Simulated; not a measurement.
# Timings for C2FNaO: HF and r²SCAN

C2FNaO (SMILES O=C=[C][Na-][F]) has 5 atoms, and is taken here with a charge of −1 and with spin multiplicity 2. A run at the r²SCAN-D4/def2-SVPD level (104 basis functions) finished in 41 s, on 2 threads of an Arm Neoverse V1. Every run below took under a minute.

Neighbour distances: Na–F 1.82 Å, Na–C 2.27 Å, C–O 1.22 Å, C–C 1.26 Å. Single points, computed with an electronic-structure code. Settings: unrestricted. Each run used 2 threads of an Arm Neoverse V1.

| Method | Basis | Energy (hartree) | Wall time | Notes |
| --- | --- | --- | --- | --- |
| r²SCAN-D4 | def2-SVPD (104 functions) | −413.19617 | 41 s | no search from other starts |
| HF | STO-3G (29 functions) | −406.26668 | 3.9 s |  |

No cost ratio is given, since the runs differ in settings. ⟨S²⟩ of the unrestricted determinant reaches 0.98, against 0.75 for a pure spin state.

The r²SCAN-D4/def2-SVPD run was launched with `dft run input.yaml --threads 2 --pin off --max-ram 4350MiB --events-out events.jsonl --progress --plain --runs-dir runs`.

Each time is the wall time of a single run on a shared host, where other jobs can slow it. The program was a development build of December 2026, and later builds may differ in speed. Unless noted, its times include a search for a lower state from other starts. The results hold for the settings shown, and need not be converged.
